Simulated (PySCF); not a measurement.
# The cost of calculations on C5H12Ge

C5H12Ge (SMILES C1C[CH2][GeH2][CH2]C1) has 18 atoms, and is taken here as neutral and with spin multiplicity 1. An NMR calculation at the PBE0/pcSseg-1 level (186 basis functions) finished in 34 s in PySCF, on 1 thread of an Arm Neoverse V1.

Neighbour distances: Ge–C 1.97 Å, C–C 1.53 Å, Ge–H 1.51 Å, C–H 1.09 Å. NMR calculations, computed with PySCF 2.14.0 (with in-house routines). Settings: density fitting.
- LC-ωPBE (pcSseg-1, 186 functions): 48 s on 1 thread of an Arm Neoverse V1; mean C shielding 169.5 ppm, mean H shielding 30.08 ppm, HOMO–LUMO gap 13.70 eV
- PBE0 (pcSseg-1, 186 functions; also field gradients and fields on a grid): 34 s on 1 thread of an Arm Neoverse V1; mean C shielding 162.0 ppm, mean H shielding 29.87 ppm, HOMO–LUMO gap 8.88 eV
- X3LYP (def2-SVP, 162 functions; also field gradients): 22 s on 1 thread of an Arm Neoverse V2; mean C shielding 167.8 ppm, mean H shielding 30.06 ppm, HOMO–LUMO gap 8.66 eV

No ratio to LC-ωPBE/pcSseg-1 is drawn for PBE0/pcSseg-1 or X3LYP/def2-SVP, since the runs differ in hardware or settings.

Times are wall-clock times, each measured once on a host shared with other jobs, which makes it rough. Results belong to these settings; their convergence is not shown here.
